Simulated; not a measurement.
Timings for YRu2Rh4: PBE and r²SCAN

The system is a crystal of composition YRu2Rh4. A run at the r²SCAN level (7 atoms, 8×8×8 k mesh) finished in 28 s, on 1 thread of an Intel Xeon 6975P-C (Granite Rapids). Every run below took under five minutes.

Cell: 7 atoms, space group I4/mmm, edges of 5.332 Å, angles of 103.2°, 103.2° and 122.9°, 15.97 Å³ per atom. Single points with forces and stress, run with an electronic-structure code. Settings: an 8×8×8 k mesh; no spin polarisation. Each one ran with 1 thread of an Intel Xeon 6975P-C (Granite Rapids).

Method  Basis        Gap (eV)  Pressure (GPa)  Largest force (eV/Å)  Wall time  Notes
PBE     PAW, 420 eV  none      0.0             0.000                 73 s       also bands on a path, DOS, Bader charges, populations and fields on a grid
r²SCAN  PAW, 500 eV  none      −4.4            0.035                 28 s

No cost ratio is given, since the runs differ in settings.

The r²SCAN run was launched with:
    dft run input.yaml --threads 1 --pin off --max-ram 2560MiB --backend cpu --events-out ev --progress --plain --runs-dir out

Each time is the wall time of a single run on a shared host, where other jobs can slow it. The times of the program are those of a development build of December 2026. The results hold for the settings shown, and need not be converged.
